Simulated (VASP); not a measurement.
# Timings for U2RuGa8: PBE, r²SCAN and more

The system is a crystal of composition U2RuGa8. A run at the r²SCAN level (11 atoms, 6×6×4 k mesh) finished in 60 min in VASP, with 8 MPI ranks on an Intel Xeon Platinum 8375C (Ice Lake).

Cell: 11 atoms, space group P4/mmm, edges of 4.316, 4.316 and 11.058 Å, angles of 90°, 18.73 Å³ per atom. Single points with forces and stress, computed with VASP 6.6.1. Settings: plane waves to 500 eV with PAW (Ga_d, Ru_pv, U); a 6×6×4 k mesh.
- LDA (spin-polarised; also populations): 6.8 min with 4 MPI ranks on an Intel Xeon Platinum 8259CL (Cascade Lake); no gap, pressure −7.7 GPa, largest force 0.090 eV/Å, net moment 3.33 μB
- PBE (no spin polarisation): 9.4 min with 1 MPI rank on an Intel Xeon Platinum 8488C (Sapphire Rapids); no gap, pressure −1.3 GPa, largest force 0.143 eV/Å

No ratio is drawn from the two times, since the runs differ in hardware and settings.

Another cell: 11 atoms, space group P4/mmm, edges of 4.391, 4.391 and 11.420 Å, angles of 90°, 20.02 Å³ per atom. Single point with forces, stress, populations and fields on a grid, computed with VASP 6.6.1. Settings: plane waves to 800 eV with PAW (Ga_d, Ru_pv, U); a 6×6×4 k mesh; spin-polarised. r²SCAN took 60 min with 8 MPI ranks on an Intel Xeon Platinum 8375C (Ice Lake). Result: no gap, pressure −5.6 GPa, largest force 0.013 eV/Å, net moment 5.12 μB.

The time of r²SCAN includes a first step with PBE, which took 17 min.

Each step of the r²SCAN run was launched with `mpirun -np 8 vasp_std > vasp.out`.

Each time is the wall time of a single run on a shared host, where other jobs can slow it. Some runs may not have reached the lowest state. Results belong to these settings; their convergence is not shown here.
